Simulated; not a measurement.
# C12H10I2 at 2 levels of theory: results, times and hardware

C12H10I2 has 24 atoms, and is taken here with a charge of +1 and with spin multiplicity 2. A run at the PBE0-D4/def2-SVP level (270 basis functions) needed 64 s, on 4 threads of an Arm Neoverse V1. Every run below took under five minutes.

Neighbour distances: I–I 3.31 Å, C–I 2.24 to 2.25 Å, C–C 1.39 to 1.41 Å, C–H 1.10 Å. Single points, run with an electronic-structure code. Settings: def2-SVP (270 functions); unrestricted; no search from other starts; core potential. Each run used 4 threads of an Arm Neoverse V1.
- PBE-D4 (started from an earlier run): 42 s; energy −1057.41044 hartree
- PBE0-D4: 64 s; energy −1057.48414 hartree

No ratio is drawn from the two times, since the runs differ in settings.

The PBE0-D4 run was launched with `dft run in.yaml --threads 4 --pin off --events-out ev --progress --plain --max-ram 6963MiB`.

Times are wall-clock times, each measured once on a host shared with other jobs, which makes it rough. The times of the program are those of a development build of December 2026. Results belong to these settings; their convergence is not shown here.
